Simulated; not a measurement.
# What r²SCAN and CCSD(T) cost for C5H3NOS

C5H3NOS (SMILES N#Cc1occc1S) has 11 atoms, and is taken here as neutral and with spin multiplicity 1. A run at the CCSD(T)/def2-SVP level (131 basis functions) finished in 31 s, on 2 threads of an Intel Xeon at 2.7 GHz. Every run below took under a minute.

Neighbour distances include: C–S 1.75 Å, C–O 1.35 to 1.38 Å, C–N 1.18 Å, C–C 1.38 to 1.43 Å. Single points, run with an electronic-structure code. Hardware for each run: 2 threads of an Intel Xeon at 2.7 GHz.
- MP2 (def2-TZVPP, 301 functions; 12 frozen orbitals): 23 s; energy −719.37600 hartree, correlation energy −1.37063 hartree
- CCSD(T) (def2-SVP, 131 functions; 12 frozen orbitals): 31 s; energy −718.69339 hartree, correlation energy −1.19344 hartree

No cost ratio is given, since the runs differ in settings.

Another geometry was used too. Neighbour distances include: C–S 1.74 Å, C–O 1.33 to 1.36 Å, C–N 1.15 Å, C–C 1.36 to 1.42 Å. Single point, computed with an electronic-structure code. Settings: def2-SVP (131 functions); no search from other starts. r²SCAN-D4 took 2.5 s on 2 threads of an Intel Xeon at 2.7 GHz. Result: energy −719.89049 hartree, HOMO–LUMO gap 3.88 eV.

The CCSD(T)/def2-SVP run was launched with `dft run input.yaml --threads 2 --pin off --max-ram 5220MiB --events-out events.jsonl --progress --plain --runs-dir runs`.

Each time is the wall time of a single run on a shared host, where other jobs can slow it. The program was a development build of December 2026, and later builds may differ in speed. Unless noted, its times include a search for a lower state from other starts. Results belong to these settings; their convergence is not shown here.
